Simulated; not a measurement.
# How long does r²SCAN take for P2SeS?

P2SeS (SMILES P#P=S=[Se]) has 4 atoms, and is taken here as neutral and with spin multiplicity 1. A run at the r²SCAN-D4/def2-SVP level (86 basis functions) took 3.3 s, on 2 threads of an Intel Xeon at 2.5 GHz (Skylake/Cascade Lake). Every run below took under ten seconds.

Neighbour distances: Se–S 2.10 Å, P–S 2.20 Å, P–P 1.98 Å. Single points, computed with an electronic-structure code. Each run used 2 threads of an Intel Xeon at 2.5 GHz (Skylake/Cascade Lake).

| Method | Basis | Energy (hartree) | Wall time | Notes |
| --- | --- | --- | --- | --- |
| r²SCAN-D4 | def2-SVP (86 functions) | −3481.68985 | 3.3 s | no search from other starts |
| HF | STO-3G (45 functions) | −3440.41067 | 3.9 s |  |

No cost ratio is given, since the runs differ in settings.

The r²SCAN-D4/def2-SVP run was launched with `dft run input.yaml --threads 2 --pin off --max-ram 4350MiB --events-out events.jsonl --progress --plain --runs-dir runs`.

Times are wall-clock times, each measured once on a host shared with other jobs, which makes it rough. The times of the program are those of a development build of December 2026. Unless noted, its times include a search for a lower state from other starts. The results hold for the settings shown, and need not be converged.
